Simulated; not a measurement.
# CHOSi: results and run times by method

CHOSi has 4 atoms, and is taken here as neutral and with spin multiplicity 4, which need not be its ground state. A run at the CCSD(T)/def2-QZVPP level (214 basis functions) took 4.5 min, on 4 threads of an Arm Neoverse V2. Every run below took under five minutes.

Neighbour distances: Si–O 1.71 Å, C–O 1.29 Å, C–H 1.09 Å. Single points, run with an electronic-structure code.

| Method | Basis | Energy (hartree) | Correlation energy (hartree) | Dipole (D) | Wall time | Hardware | Notes |
| --- | --- | --- | --- | --- | --- | --- | --- |
| PBE | cc-pVDZ (51 functions) | −402.97549 | – | – | 4.0 s | 1 thread, Arm Neoverse V1 | unrestricted |
| r²SCAN | cc-pVDZ (51 functions) | −403.16579 | – | 1.61 | 9.0 s | 1 thread, Arm Neoverse V1 | unrestricted; also forces |
| HF | cc-pVDZ (51 functions) | −402.11700 | – | – | 1.5 s | 1 thread, Arm Neoverse V1 | unrestricted |
| B3LYP | cc-pVDZ (51 functions) | −403.26586 | – | – | 2.2 s | 1 thread, Arm Neoverse V1 | unrestricted |
| CAM-B3LYP | cc-pVDZ (51 functions) | −403.20254 | – | – | 3.1 s | 1 thread, Arm Neoverse V1 | unrestricted |
| r²SCANh | cc-pVDZ (51 functions) | −403.15685 | – | – | 8.5 s | 1 thread, Arm Neoverse V1 | unrestricted |
| B2PLYP | cc-pVDZ (51 functions) | −403.01556 | – | – | 3.8 s | 1 thread, Arm Neoverse V1 | 7 frozen orbitals; unrestricted |
| MP2 | 6-31G (33 functions) | −402.23159 | −0.20597 | – | 0.96 s | 1 thread, Arm Neoverse V1 | 7 frozen orbitals; restricted open-shell |
| RPA@PBE | cc-pVDZ (51 functions) | −402.64967 | −0.57468 | – | 6.5 s | 1 thread, Arm Neoverse V1 | 7 frozen orbitals; unrestricted |
| FIC-NEVPT4(SD)(5,5) | STO-3G (20 functions) | −397.37020 | – | – | 0.78 s | 1 thread, Arm Neoverse V1 | frozen core; restricted open-shell; density fitting |
| CCSD(T) | cc-pVDZ (51 functions) | −402.48806 | −0.37107 | – | 9.0 s | 1 thread, Arm Neoverse V1 | 7 frozen orbitals; unrestricted |
| CCSD(T) | def2-TZVPP (118 functions) | −402.63001 | −0.46006 | – | 22 s | 1 × NVIDIA H100 + 2 threads, AMD EPYC 7R13 (Zen 3) | 7 frozen orbitals; unrestricted |
| CCSD(T) | def2-QZVPP (214 functions) | −402.67394 | −0.49006 | – | 4.5 min | 4 threads, Arm Neoverse V2 | 7 frozen orbitals; unrestricted |
| CCSDT(Q) | cc-pVDZ (51 functions) | −402.49059 | −0.37359 | – | 95 s | 1 thread, Arm Neoverse V1 | 7 frozen orbitals; unrestricted |

No ratio to PBE/cc-pVDZ is drawn for the higher levels, because of different hardware or settings or searches for a lower state. CCSDT(Q)/cc-pVDZ lies 2.53 millihartree below CCSD(T)/cc-pVDZ.

The CCSD(T)/def2-QZVPP run was launched with `dft run in.yaml --threads 4 --pin off --events-out ev --progress --plain --max-ram 9574MiB`.

Times are wall-clock times, each measured once on a shared host, where other jobs can slow it. Other jobs may have used the GPU too. The times of the program are those of a development build of December 2026. Unless noted, its times include a search for a lower state from other starts. The results hold for the settings shown, and need not be converged.
